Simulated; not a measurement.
# The cost of calculations on Al2Si62

The system is a supercell of composition Al2Si62 with a charge of −2 per cell. A run at the HSE06 level (64 atoms, 1×1×1 shifted k mesh) finished in 41 s, on one NVIDIA H100 GPU and 2 threads of an AMD EPYC 7R13 (Zen 3). Every run below took under a minute.

Cell: 64 atoms, edges of 10.866 Å, angles of 90°, 20.04 Å³ per atom. Single point with forces, populations, fields on a grid and analysis of states, run with an electronic-structure code. Settings: plane waves to 420 eV with PAW; a 1×1×1 shifted k mesh; no spin polarisation; symmetry off. HSE06 took 41 s on one NVIDIA H100 GPU and 2 threads of an AMD EPYC 7R13 (Zen 3). Result: gap 1.47 eV, largest force 0.046 eV/Å.

Starting cell: 64 atoms, edges of 10.866 Å, angles of 90°, 20.04 Å³ per atom. Its atoms' positions may differ from those above. Relaxation of the atoms, computed with an electronic-structure code. Further output: populations. Settings: plane waves to 420 eV with PAW; a 1×1×1 shifted k mesh; no spin polarisation; symmetry off. PBEsol took 23 s on one NVIDIA H100 GPU and 2 threads of an AMD EPYC 7R13 (Zen 3). Result: gap 0.87 eV.

The HSE06 run was launched with `dft run in.yaml --threads 2 --pin off --max-ram 30400MiB --runs-dir r --events-out ev --progress --plain --backend cuda --devices 0, --max-vram 18GiB`.

Times are wall-clock times, each measured once on a host shared with other jobs, which makes it rough. Other jobs may have used the GPU too. The program was a development build of December 2026, and later builds may differ in speed. Gaps lie between the cell's highest filled and lowest empty level on the k mesh. Results belong to these settings; their convergence is not shown here.
